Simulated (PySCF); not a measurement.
# C7H11N2 at 2 levels of theory: results, times and hardware

C7H11N2 (SMILES C=Cc1c[n+](C)cn1C) has 20 atoms, and is taken here with a charge of +1 and with spin multiplicity 1. An NMR calculation at the PBE0/pcSseg-1 level (208 basis functions) needed 94 s in PySCF, on 1 thread of an Intel Xeon at 2.5 GHz.

Neighbour distances: C–N 1.33 to 1.45 Å, C–C 1.34 to 1.45 Å, C–H 1.09 to 1.10 Å. TDDFT calculation with polarisability, run with PySCF 2.14.0 (with in-house routines). Settings: def2-SVPD (268 functions); density fitting; continuum solvent, dichloromethane. ωB97X-D (6 singlets) took 2.6 min on 1 thread of an Intel Xeon at 2.5 GHz. Result: lowest singlet excitation 5.21 eV, HOMO–LUMO gap 9.21 eV.

The geometry is the same as above. NMR calculation, computed with PySCF 2.14.0 (with in-house routines). Settings: pcSseg-1 (208 functions); density fitting; continuum solvent, methanol. PBE0 took 94 s on 1 thread of an Intel Xeon at 2.5 GHz. Result: mean C shielding 79.2 ppm, mean H shielding 25.90 ppm, HOMO–LUMO gap 5.74 eV.

Each time is the wall time of a single run on a shared host, where other jobs can slow it. Results belong to these settings; their convergence is not shown here.
